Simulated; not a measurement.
# B2SiH4O: results and run times by method

B2SiH4O (SMILES B=B[SiH2]O) has 8 atoms, and is taken here as neutral and with spin multiplicity 1. A run at the CCSD(T)/def2-TZVPP level (191 basis functions) finished in 2.6 min, on 2 threads of an Arm Neoverse V2. Every run below took under five minutes.

Neighbour distances include: Si–O 1.65 Å, B–Si 1.95 Å, B–B 1.54 Å, Si–H 1.48 to 1.50 Å. Single points, computed with an electronic-structure code. Settings: def2-TZVPP (191 functions). Hardware for each run: 2 threads of an Arm Neoverse V2.
- PBE-D4: 3.5 s; energy −416.44619 hartree
- r²SCAN-D4: 8.0 s; energy −416.66163 hartree
- B3LYP-D4: 7.5 s; energy −416.80875 hartree
- PBE0-D4: 7.5 s; energy −416.48687 hartree, HOMO–LUMO gap 1.84 eV
- ωB97M-V: 28 s; energy −416.69044 hartree
- CCSD(T) (8 frozen orbitals): 2.6 min; energy −416.05009 hartree, correlation energy −0.59640 hartree

At the same numerical settings on the same kind of machine, r²SCAN-D4 took about 2.3 times as long as PBE-D4, ωB97M-V about 8.1 times and CCSD(T) about 45 times.

The CCSD(T) run was launched with `dft run in.yaml --threads 2 --pin off --events-out ev --progress --plain --max-ram 4352MiB`.

Times are wall-clock times, each measured once on a shared host, where other jobs can slow it. The times of the program are those of a development build of December 2026. Unless noted, its times include a search for a lower state from other starts. Results belong to these settings; their convergence is not shown here.
